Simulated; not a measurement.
# What HF and r²SCAN cost for CHOSi2

CHOSi2 (SMILES [C-]#[Si][SiH]=O) has 5 atoms, and is taken here with a charge of −1 and with spin multiplicity 1. A run at the r²SCAN-D4/def2-SVPD level (99 basis functions) needed 1.3 s, on 1 thread of an Intel Xeon 6975P-C (Granite Rapids).

Neighbour distances: Si–Si 2.22 Å, Si–O 1.53 Å, Si–C 1.70 Å, Si–H 1.55 Å. Single points, computed with an electronic-structure code. Each one ran with 1 thread of an Intel Xeon 6975P-C (Granite Rapids).
- r²SCAN-D4 (def2-SVPD, 99 functions; no search from other starts): 1.3 s; energy −692.42750 hartree, HOMO–LUMO gap 1.78 eV
- HF (STO-3G, 29 functions): 0.12 s; energy −682.52579 hartree

No ratio is drawn from the two times, since the runs differ in settings.

The r²SCAN-D4/def2-SVPD run was launched with `dft run input.yaml --threads 1 --pin off --max-ram 2610MiB --events-out events.jsonl --progress --plain --runs-dir runs`.

Each time is the wall time of a single run on a host shared with other jobs, which makes it rough. The times of the program are those of a development build of December 2026. Unless noted, its times include a search for a lower state from other starts. Results belong to these settings; their convergence is not shown here.
